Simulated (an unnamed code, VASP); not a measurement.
# In5Al3As3P5: results and run times by method

The system is an interface cell of composition In5Al3As3P5. A run at the HSE06 level (16 atoms, 4×4×1 k mesh) finished in 16 s in the unnamed code, on one NVIDIA H100 GPU and 4 threads of an AMD EPYC 7R13 (Zen 3).

Cell: 16 atoms, edges of 4.156, 4.156 and 22.848 Å, angles of 90°. Single points with forces, populations and analysis of states, run with the unnamed code. Settings: a 4×4×1 k mesh; no spin polarisation. Hardware for each run: one NVIDIA H100 GPU and 4 threads of an AMD EPYC 7R13 (Zen 3).
- r²SCAN (plane waves to 500 eV with PAW; also fields on a grid): 3.5 s; gap 1.41 eV, largest force 0.073 eV/Å
- HSE06 (plane waves to 420 eV with PAW): 16 s; gap 1.73 eV, largest force 0.027 eV/Å

No ratio is drawn from the two times, since the runs differ in settings.

The cell is the same as above. Single points with forces and stress, run with VASP 6.6.1. Settings: no spin polarisation. Each run used 1 MPI rank on a virtual AMD Turin.
- PBEsol (plane waves to 400 eV with PAW (Al, As, In_d, P); 6×6×1 mesh): gap 0.86 eV, largest force 0.023 eV/Å
- r²SCAN (plane waves to 440 eV with PAW (Al, As, In_d, P); 4×4×1 mesh): gap 1.42 eV, largest force 0.083 eV/Å

The HSE06 run was launched with `dft run in.yaml --threads 4 --pin off --max-ram 42750MiB --runs-dir r --events-out ev --progress --plain --backend cuda --devices 0, --max-vram 37GiB`.

Times are wall-clock times, each measured once on a host shared with other jobs, which makes it rough. Other jobs may have used the GPU too. The unnamed code was a development build of December 2026, and later builds may differ in speed. Gaps lie between the cell's highest filled and lowest empty level on the k mesh. The results hold for the settings shown, and need not be converged.
